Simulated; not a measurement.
# What LDA and CCSD(T) cost for CH5Al2F

CH5Al2F (SMILES [CH3][AlH][AlH][F]) has 9 atoms, and is taken here as neutral and with spin multiplicity 1. A run at the CCSD(T)/def2-TZVPP level (216 basis functions) needed 77 s, on 2 threads of an Arm Neoverse V1.

Neighbour distances include: Al–Al 2.60 Å, Al–F 1.66 Å, Al–C 1.96 Å, Al–H 1.59 to 1.60 Å. Single points, computed with an electronic-structure code. Hardware for each run: 2 threads of an Arm Neoverse V1.

| Method | Basis | Energy (hartree) | Correlation energy (hartree) | HOMO–LUMO gap (eV) | Dipole (D) | Wall time | Notes |
| --- | --- | --- | --- | --- | --- | --- | --- |
| LDA | def2-TZVPP (216 functions) | −622.79930 | – | 2.97 | – | 1.6 s |  |
| wPBEh | def2-TZVPP (216 functions) | −625.61459 | – | – | – | 3.6 s |  |
| B97M-V | def2-TZVPP (216 functions) | −625.80217 | – | 3.38 | – | 14 s |  |
| r²SCAN-D4 | def2-TZVPP (216 functions) | −625.82589 | – | 3.57 | 1.96 | 6.5 s | also forces |
| BHLYP-D4 | def2-TZVPP (216 functions) | −625.89958 | – | 6.68 | – | 3.8 s |  |
| HSE06-D4 | def2-TZVPP (216 functions) | −625.55590 | – | 4.16 | – | 4.0 s |  |
| PBE0-D4 | def2-TZVPP (216 functions) | −625.57531 | – | 4.92 | – | 3.5 s |  |
| B2PLYP | def2-TZVPP (216 functions) | −625.62361 | – | – | – | 6.5 s | 12 frozen orbitals |
| MP2 | def2-QZVPP (404 functions) | −624.84596 | −0.63076 | – | – | 22 s | 12 frozen orbitals |
| RPA@PBE | def2-TZVPP (216 functions) | −625.14241 | −0.99934 | – | – | 7.0 s | 12 frozen orbitals |
| CCSD(T) | def2-TZVPP (216 functions) | −624.83634 | −0.64252 | – | – | 77 s | 12 frozen orbitals |

With matching settings and hardware, B2PLYP/def2-TZVPP took about 4.1 times as long as LDA/def2-TZVPP, RPA@PBE/def2-TZVPP about 4.4 times and CCSD(T)/def2-TZVPP about 48 times. No ratio to LDA/def2-TZVPP is drawn for r²SCAN-D4/def2-TZVPP or MP2/def2-QZVPP, since the runs differ in settings.

The CCSD(T)/def2-TZVPP run was launched with `dft run in.yaml --threads 2 --pin off --events-out ev --progress --plain --max-ram 4352MiB`.

Each time is the wall time of a single run on a host shared with other jobs, which makes it rough. The times of the program are those of a development build of December 2026. Unless noted, its times include a search for a lower state from other starts. The results hold for the settings shown, and need not be converged.
